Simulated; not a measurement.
# How long does CCSD(T) take for In2SiH4?

In2SiH4 (SMILES [SiH3][InH][In]) has 7 atoms, and is taken here as neutral and with spin multiplicity 3, which need not be its ground state. A run at the CCSD(T)/def2-TZVP level (161 basis functions) took 78 s, on 2 threads of an Intel Xeon 6975P-C (Granite Rapids).

Neighbour distances: In–In 2.85 Å, In–Si 2.58 Å, In–H 1.72 Å, Si–H 1.50 to 1.51 Å. Single points, computed with an electronic-structure code. Settings: unrestricted; core potential. Each one ran with 2 threads of an Intel Xeon 6975P-C (Granite Rapids).
- PBE0 (def2-TZVPD, 191 functions; also forces): 8.4 s; energy −672.02526 hartree, dipole 1.29 D
- CCSD(T) (def2-TZVP, 161 functions; 13 frozen orbitals): 78 s; energy −670.38204 hartree, correlation energy −0.70651 hartree

No cost ratio is given, since the runs differ in settings.

The CCSD(T)/def2-TZVP run was launched with `dft run input.yaml --threads 2 --pin off --max-ram 4350MiB --events-out events.jsonl --progress --plain --runs-dir runs`.

Each time is the wall time of a single run on a host shared with other jobs, which makes it rough. The times of the program are those of a development build of December 2026. Unless noted, its times include a search for a lower state from other starts. Results belong to these settings; their convergence is not shown here.
